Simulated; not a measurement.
# Timings for C3H9NaSi: HF and r²SCAN

C3H9NaSi has 14 atoms, and is taken here as neutral and with spin multiplicity 1. A run at the r²SCAN-D4/def2-SVP level (120 basis functions) took 5.7 s, on 2 threads of an Intel Xeon at 2.5 GHz (Skylake/Cascade Lake). Every run below took under ten seconds.

Neighbour distances include: Na–Si 2.80 Å, Si–C 1.91 Å, Na–C 2.90 to 2.95 Å, C–C 1.52 to 1.53 Å. Single points, computed with an electronic-structure code. Each run used 2 threads of an Intel Xeon at 2.5 GHz (Skylake/Cascade Lake).
- r²SCAN-D4 (def2-SVP, 120 functions; no search from other starts): 5.7 s; energy −571.01335 hartree
- HF (STO-3G, 42 functions): 0.77 s; energy −562.73985 hartree

No cost ratio is given, since the runs differ in settings.

The r²SCAN-D4/def2-SVP run was launched with `dft run input.yaml --threads 2 --pin off --max-ram 4350MiB --events-out events.jsonl --progress --plain --runs-dir runs`.

Each time is the wall time of a single run on a host shared with other jobs, which makes it rough. The program was a development build of December 2026, and later builds may differ in speed. Unless noted, its times include a search for a lower state from other starts. Results belong to these settings; their convergence is not shown here.
